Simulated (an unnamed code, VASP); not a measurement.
Cd2SnSe3 at 2 levels of theory: results, times and hardware

The system is a crystal of composition Cd2SnSe3. A relaxation of cell and atoms at the r²SCAN+rVV10 level (6 atoms, 6×6×2 k mesh) needed 64 min in VASP, with 1 MPI rank on an AMD EPYC (Zen 3).

Starting cell: 6 atoms, space group P-3m1, edges of 4.070, 4.070 and 9.862 Å, angles of 90°, 90° and 120°, 23.58 Å³ per atom. Relaxation of cell and atoms, computed with VASP 6.6.1. Settings: plane waves to 550 eV with PAW (Cd, Se, Sn_d); a 6×6×2 k mesh; no spin polarisation. r²SCAN+rVV10 took 64 min with 1 MPI rank on an AMD EPYC (Zen 3). Result: relaxed volume 24.12 Å³/atom, no gap.

The time of r²SCAN+rVV10 includes a first relaxation with PBE, which took 10 min.

Starting cell: 6 atoms, space group P1, edges of 4.051, 4.018 and 9.798 Å, angles of 88.7°, 90.7° and 119.6°, 23.10 Å³ per atom. Relaxation of cell and atoms, run with the unnamed code. Settings: plane waves to 420 eV with PAW; a 6×6×2 k mesh; no spin polarisation; PBEsol. Result: relaxed volume 23.58 Å³/atom, no gap.

Each step of the r²SCAN+rVV10 run was launched with:
    mpirun -np 1 vasp_std > vasp.out

Times are wall-clock times, each measured once on a host shared with other jobs, which makes it rough. The unnamed code was a development build of December 2026. Results belong to these settings; their convergence is not shown here.
